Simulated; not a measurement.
# Cd3Se3: results and run times by method

Cd3Se3 has 6 atoms, and is taken here as neutral and with spin multiplicity 3, which need not be its ground state. A run at the PBE0-D4/def2-TZVP level (264 basis functions) needed 88 s, on 4 threads of an Arm Neoverse V1. Every run below took under five minutes.

Neighbour distances: Cd–Cd 3.19 Å, Cd–Se 2.48 Å. Single points, run with an electronic-structure code. Settings: def2-TZVP (264 functions); unrestricted; no search from other starts; core potential. Hardware for each run: 4 threads of an Arm Neoverse V1.

| Method | Energy (hartree) | Wall time | Notes |
| --- | --- | --- | --- |
| PBE-D4 | −7707.04883 | 19 s | started from an earlier run |
| r²SCAN-D4 | −7708.24268 | 71 s | started from an earlier run |
| PBE0-D4 | −7707.22752 | 88 s |  |

No ratio to PBE-D4 is drawn for r²SCAN-D4 or PBE0-D4, because of different settings or a start from an earlier run.

The PBE0-D4 run was launched with `dft run in.yaml --threads 4 --pin off --events-out ev --progress --plain --max-ram 4787MiB`.

Each time is the wall time of a single run on a host shared with other jobs, which makes it rough. The times of the program are those of a development build of December 2026. Results belong to these settings; their convergence is not shown here.
